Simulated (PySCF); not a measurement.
# What LC-ωPBE and PBE0 cost for C5H5NOS

C5H5NOS (SMILES C=Nc1ccc(O)s1) has 13 atoms, and is taken here as neutral and with spin multiplicity 1. An NMR calculation at the PBE0/pcSseg-1 level (168 basis functions) needed 22 s in PySCF, on 1 thread of an Arm Neoverse V2. Every run below took under a minute.

Neighbour distances include: C–S 1.73 to 1.79 Å, C–O 1.34 Å, C–N 1.26 to 1.34 Å, C–C 1.37 to 1.40 Å. NMR calculations, computed with PySCF 2.14.0 (with in-house routines). Settings: density fitting. Hardware for each run: 1 thread of an Arm Neoverse V2.

| Method | Basis | Mean C shielding (ppm) | Mean H shielding (ppm) | HOMO–LUMO gap (eV) | Wall time | Notes |
| --- | --- | --- | --- | --- | --- | --- |
| LC-ωPBE | def2-SVPD (210 functions) | 61.2 | 25.11 | 8.91 | 25 s | continuum solvent, dichloromethane |
| PBE0 | pcSseg-1 (168 functions) | 47.3 | 25.36 | 4.56 | 22 s | also field gradients, a triplet excitation and fields on a grid |

No ratio is drawn from the two times, since the runs differ in settings.

Each time is the wall time of a single run on a host shared with other jobs, which makes it rough. The results hold for the settings shown, and need not be converged.
